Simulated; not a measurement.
How long does PBE0 take for PtSe2?

PtSe2 has 3 atoms, and is taken here as neutral and with spin multiplicity 3, which need not be its ground state. A run at the PBE0-D4/def2-TZVP level (136 basis functions) finished in 5.5 s, on 4 threads of an Arm Neoverse V2. Every run below took under ten seconds.

Neighbour distances: Pt–Se 2.37 Å, Se–Se 2.26 Å. Single points, computed with an electronic-structure code. Settings: def2-TZVP (136 functions); unrestricted; no search from other starts; core potential. Each one ran with 4 threads of an Arm Neoverse V2.

Method     Energy (hartree)  Wall time  Notes
PBE-D4     −4921.82017       2.5 s      started from an earlier run
r²SCAN-D4  −4922.51072       6.5 s      started from an earlier run
PBE0-D4    −4921.90628       5.5 s

No ratio to PBE-D4 is drawn for r²SCAN-D4 or PBE0-D4, because of different settings or a start from an earlier run.

The PBE0-D4 run was launched with:
    dft run in.yaml --threads 4 --pin off --events-out ev --progress --plain --max-ram 3916MiB

Each time is the wall time of a single run on a host shared with other jobs, which makes it rough. The program was a development build of December 2026, and later builds may differ in speed. Results belong to these settings; their convergence is not shown here.
